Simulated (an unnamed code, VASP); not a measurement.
# How long does HSE06 take for Pb4Sn4Te8?

The system is an interface cell of composition Pb4Sn4Te8. A run at the HSE06 level (16 atoms, 4×4×1 k mesh) finished in 3.8 min in the unnamed code, on 4 threads of an Intel Xeon at 2.7 GHz.

Cell: 16 atoms, edges of 4.646, 4.646 and 25.843 Å, angles of 90°. Single points, run with the unnamed code. Settings: no spin polarisation. Hardware for each run: 4 threads of an Intel Xeon at 2.7 GHz.
- r²SCAN (plane waves to 500 eV with PAW (an earlier set); 6×6×1 mesh; also forces and fields on a grid): 34 s; gap 0.60 eV, largest force 0.021 eV/Å
- HSE06 (plane waves to 420 eV with PAW (an earlier set); 4×4×1 mesh): 3.8 min; gap 0.73 eV

No cost ratio is given, since the runs differ in settings.

The cell is the same as above. Single points with forces and stress, run with VASP 6.6.1. Settings: a 6×6×1 k mesh; no spin polarisation. Each one ran with 1 MPI rank on an AMD EPYC (Zen 5).
- PBE (plane waves to 400 eV with PAW (Pb_d, Sn_d, Te)): gap 0.41 eV, largest force 0.013 eV/Å
- r²SCAN (plane waves to 440 eV with PAW (Pb_d, Sn_d, Te); also fields on a grid): gap 0.60 eV, largest force 0.020 eV/Å

r²SCAN includes a first step with PBE.

The HSE06 run was launched with `dft run input.yaml --threads 4 --pin off --max-ram 12288MiB --backend cpu --events-out ev --progress --plain --runs-dir out`.

Each time is the wall time of a single run on a shared host, where other jobs can slow it. The times of the unnamed code are those of a development build of December 2026. Gaps lie between the cell's highest filled and lowest empty level on the k mesh. Results belong to these settings; their convergence is not shown here.
